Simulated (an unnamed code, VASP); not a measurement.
# What PBE and r²SCAN cost for Pt5SnP

The system is a crystal of composition Pt5SnP. A run at the r²SCAN level (7 atoms, 4×4×4 k mesh) needed 19 s in the unnamed code, on 1 thread of an Arm Neoverse V2.

Cell: 7 atoms, space group P4/mmm, edges of 3.996, 3.996 and 7.160 Å, angles of 90°, 16.33 Å³ per atom. Single points with forces and stress, computed with the unnamed code. Settings: no spin polarisation.
- PBE (plane waves to 420 eV with PAW; 10×10×6 mesh; also analysis of states): 6.4 min on 2 threads of an Arm Neoverse N1; no gap, pressure −0.6 GPa, largest force 0.055 eV/Å
- PBEsol (plane waves to 420 eV with PAW; 10×10×6 mesh; also populations and fields on a grid): 49 s on 1 thread of an Arm Neoverse V2; no gap, pressure −8.5 GPa, largest force 0.062 eV/Å
- r²SCAN (plane waves to 500 eV with PAW; 4×4×4 mesh): 19 s on 1 thread of an Arm Neoverse V2; no gap, pressure −5.8 GPa, largest force 0.036 eV/Å

No ratio to PBE is drawn for r²SCAN, since the runs differ in hardware and settings.

The starting cell is the same as above. Relaxation of cell and atoms, computed with VASP 6.6.1. Settings: plane waves to 600 eV with PAW (P, Pt, Sn_d); a 4×4×4 k mesh; no spin polarisation. r²SCAN result: relaxed volume 15.91 Å³/atom, no gap.

The r²SCAN (unnamed code) run was launched with `dft run input.yaml --threads 1 --pin off --max-ram 2560MiB --backend cpu --events-out ev --progress --plain --runs-dir out`.

Each time is the wall time of a single run on a shared host, where other jobs can slow it. The times of the unnamed code are those of a development build of December 2026. The results hold for the settings shown, and need not be converged.
